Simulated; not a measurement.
C3H4BrF3Si: results and run times by method

C3H4BrF3Si (SMILES FC(=C([SiH3])Br)C(F)F) has 12 atoms, and is taken here as neutral and with spin multiplicity 1. A run at the r²SCAN-D4/def2-SVP level (154 basis functions) needed 2.4 s, on 4 threads of an Arm Neoverse V1. Every run below took under ten seconds.

Neighbour distances include: C–Br 1.90 Å, Si–C 1.91 Å, C–F 1.35 to 1.36 Å, C–C 1.32 to 1.50 Å. Single points, run with an electronic-structure code. Each run used 4 threads of an Arm Neoverse V1.

Method     Basis                     Energy (hartree)  Wall time  Notes
r²SCAN-D4  def2-SVP (154 functions)  −3278.91510       2.4 s      no search from other starts
HF         STO-3G (61 functions)     −3238.89981       0.30 s

No ratio is drawn from the two times, since the runs differ in settings.

The r²SCAN-D4/def2-SVP run was launched with:
    dft run input.yaml --threads 4 --pin off --max-ram 7830MiB --events-out events.jsonl --progress --plain --runs-dir runs

Times are wall-clock times, each measured once on a shared host, where other jobs can slow it. The times of the program are those of a development build of December 2026. Unless noted, its times include a search for a lower state from other starts. The results hold for the settings shown, and need not be converged.
